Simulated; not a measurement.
# How long does CCSD(T) take for AlBH3Cl?

AlBH3Cl (SMILES [AlH2][BH]Cl) has 6 atoms, and is taken here as neutral and with spin multiplicity 1. A run at the CCSD(T)/def2-TZVPP level (157 basis functions) took 15 s, on 2 threads of an Arm Neoverse V1. Every run below took under a minute.

Neighbour distances: B–Cl 1.76 Å, Al–B 2.13 Å, Al–H 1.59 Å, B–H 1.20 Å. Single points, computed with an electronic-structure code. Each run used 2 threads of an Arm Neoverse V1.

| Method | Basis | Energy (hartree) | Correlation energy (hartree) | HOMO–LUMO gap (eV) | Dipole (D) | Wall time | Notes |
| --- | --- | --- | --- | --- | --- | --- | --- |
| BLYP-D4 | def2-TZVPP (157 functions) | −729.28761 | – | 3.09 | – | 1.6 s |  |
| revPBE-D4 | def2-TZVPP (157 functions) | −729.16201 | – | 3.06 | – | 1.4 s |  |
| B97M-V | def2-TZVPP (157 functions) | −729.13382 | – | 3.46 | – | 6.5 s |  |
| r²SCAN-D4 | def2-TZVPP (157 functions) | −729.21660 | – | 3.51 | 0.59 | 3.7 s | also forces |
| HSE06-D4 | def2-TZVPP (157 functions) | −728.97600 | – | 4.36 | – | 2.5 s |  |
| LC-ωPBE | def2-TZVPP (157 functions) | −729.06333 | – | 10.09 | – | 2.0 s |  |
| PBE0-D4 | def2-TZVPP (157 functions) | −728.99225 | – | 5.14 | – | 2.4 s |  |
| PBE-QIDH | def2-TZVPP (157 functions) | −728.81208 | – | – | – | 3.4 s | 11 frozen orbitals |
| MP2 | def2-QZVPP (287 functions) | −728.28940 | −0.39731 | – | – | 8.5 s | 11 frozen orbitals |
| RPA@PBE | def2-TZVPP (157 functions) | −728.51202 | −0.67833 | – | – | 2.9 s | 11 frozen orbitals |
| CCSD(T) | def2-TZVPP (157 functions) | −728.29779 | −0.42670 | – | – | 15 s | 11 frozen orbitals |

At the same numerical settings on the same kind of machine, PBE-QIDH/def2-TZVPP took about 2.1 times as long as BLYP-D4/def2-TZVPP, RPA@PBE/def2-TZVPP about 1.8 times and CCSD(T)/def2-TZVPP about 9.1 times. No ratio to BLYP-D4/def2-TZVPP is drawn for r²SCAN-D4/def2-TZVPP or MP2/def2-QZVPP, since the runs differ in settings.

The CCSD(T)/def2-TZVPP run was launched with `dft run in.yaml --threads 2 --pin off --events-out ev --progress --plain --max-ram 4352MiB`.

Each time is the wall time of a single run on a host shared with other jobs, which makes it rough. The times of the program are those of a development build of December 2026. Unless noted, its times include a search for a lower state from other starts. The results hold for the settings shown, and need not be converged.
